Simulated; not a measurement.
What HF and r²SCAN cost for InHSeOCl

InHSeOCl has 5 atoms, and is taken here as neutral and with spin multiplicity 2. A run at the r²SCAN-D4/def2-SVP level (95 basis functions) took 2.6 s, on 2 threads of an Intel Xeon Platinum 8375C (Ice Lake). Every run below took under ten seconds.

Neighbour distances: In–Se 3.11 Å, In–O 2.45 Å, Se–Cl 2.17 Å, Se–O 1.64 Å. No bond of normal length joins InSeOCl and H, which come within 2.26 Å. Single points, run with an electronic-structure code. Settings: unrestricted. Each one ran with 2 threads of an Intel Xeon Platinum 8375C (Ice Lake).

Method     Basis                    Energy (hartree)  Wall time  Notes
r²SCAN-D4  def2-SVP (95 functions)  −3127.16772       2.6 s      no search from other starts; core potential
HF         STO-3G (60 functions)    −8585.26217       2.2 s

No ratio is drawn from the two times, since the runs differ in settings. ⟨S²⟩ of the unrestricted determinant reaches 0.90, against 0.75 for a pure spin state.

The r²SCAN-D4/def2-SVP run was launched with:
    dft run input.yaml --threads 2 --pin off --max-ram 4350MiB --events-out events.jsonl --progress --plain --runs-dir runs

Times are wall-clock times, each measured once on a host shared with other jobs, which makes it rough. The program was a development build of December 2026, and later builds may differ in speed. Unless noted, its times include a search for a lower state from other starts. The results hold for the settings shown, and need not be converged.
